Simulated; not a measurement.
# What PBEsol and HSE06 cost for Li31VCl32

The system is a supercell of composition Li31VCl32 with a charge of +2 per cell. A run at the HSE06 level (64 atoms, 1×1×1 shifted k mesh) took 9.7 min, on 7 threads of an Arm Neoverse V2. Every run below took under ten minutes.

Cell: 64 atoms, edges of 10.133 Å, angles of 90°, 16.26 Å³ per atom. Single point with forces, populations and analysis of states, computed with an electronic-structure code. Settings: plane waves to 420 eV with PAW; a 1×1×1 shifted k mesh; no spin polarisation; symmetry off. HSE06 took 9.7 min on 7 threads of an Arm Neoverse V2. Result: gap 2.58 eV, largest force 0.165 eV/Å.

Starting cell: 64 atoms, edges of 10.133 Å, angles of 90°, 16.26 Å³ per atom. Its atoms' positions may differ from those above. Relaxation of the atoms, run with an electronic-structure code. Further output: populations. Settings: plane waves to 420 eV with PAW; a 1×1×1 shifted k mesh; spin-polarised; symmetry off. PBEsol took 6.8 s on one NVIDIA GB200 GPU and 8 threads of an Arm Neoverse V2. Result: gap 0.17 eV, net moment 2.00 μB.

The HSE06 run was launched with `dft run in.yaml --threads 7 --pin off --max-ram 13300MiB --runs-dir r --events-out ev --progress --plain`.

Times are wall-clock times, each measured once on a host shared with other jobs, which makes it rough. Other jobs may have used the GPU too. The times of the program are those of a development build of December 2026. With spin, its times can include a search for a lower state. Gaps lie between the cell's highest filled and lowest empty level on the k mesh. The results hold for the settings shown, and need not be converged.
